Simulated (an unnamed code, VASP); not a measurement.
# How long does r²SCAN take for CuAl25?

The system is a supercell of composition CuAl25. A relaxation of the atoms at the r²SCAN level (26 atoms, 4×4×4 k mesh) took 2.1 min in the unnamed code, on 4 threads of an Intel Xeon Platinum 8259CL (Cascade Lake).

Starting cell: 26 atoms, edges of 8.467 Å, angles of 60°, 16.51 Å³ per atom. Relaxation of the atoms, run with the unnamed code. Settings: plane waves to 500 eV with PAW; a 4×4×4 k mesh; no spin polarisation. r²SCAN took 2.1 min on 4 threads of an Intel Xeon Platinum 8259CL (Cascade Lake). Result: no gap.

Another structure of this composition, at the start: 26 atoms, edges of 8.571 Å, angles of 60°, 17.12 Å³ per atom. Relaxation of the atoms, computed with VASP 6.6.1. Settings: plane waves to 520 eV with PAW (Al, Cu); a 4×4×4 k mesh; no spin polarisation; PBE. Result: no gap.

The r²SCAN run was launched with `dft run input.yaml --threads 4 --pin off --max-ram 14336MiB --backend cpu --events-out ev --progress --plain --runs-dir out`.

Times are wall-clock times, each measured once on a shared host, where other jobs can slow it. The times of the unnamed code are those of a development build of December 2026. Results belong to these settings; their convergence is not shown here.
